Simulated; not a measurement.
# How long does PBE0 take for LiHBr?

LiHBr has 3 atoms, and is taken here as neutral and with spin multiplicity 2. A run at the PBE0-D4/def2-SVPD level (61 basis functions) took 1.8 s, on 1 thread of an Intel Xeon 6975P-C (Granite Rapids).

Neighbour distances: Li–Br 2.85 Å, Br–H 1.47 Å. Single points with forces, run with an electronic-structure code. Settings: unrestricted.
- PBE-D4 (def2-TZVPD, 83 functions): 4.0 s on 1 thread of an Arm Neoverse V2; energy −2581.83450 hartree, dipole 0.50 D
- PBE0-D4 (def2-SVPD, 61 functions): 1.8 s on 1 thread of an Intel Xeon 6975P-C (Granite Rapids); energy −2581.60934 hartree, dipole 0.06 D

No cost ratio is given, since the runs differ in hardware and settings.

The PBE0-D4/def2-SVPD run was launched with `dft run input.yaml --threads 1 --pin off --max-ram 2560MiB --backend cpu --events-out ev --progress --plain --runs-dir out`.

Each time is the wall time of a single run on a host shared with other jobs, which makes it rough. The program was a development build of December 2026, and later builds may differ in speed. Unless noted, its times include a search for a lower state from other starts. Results belong to these settings; their convergence is not shown here.
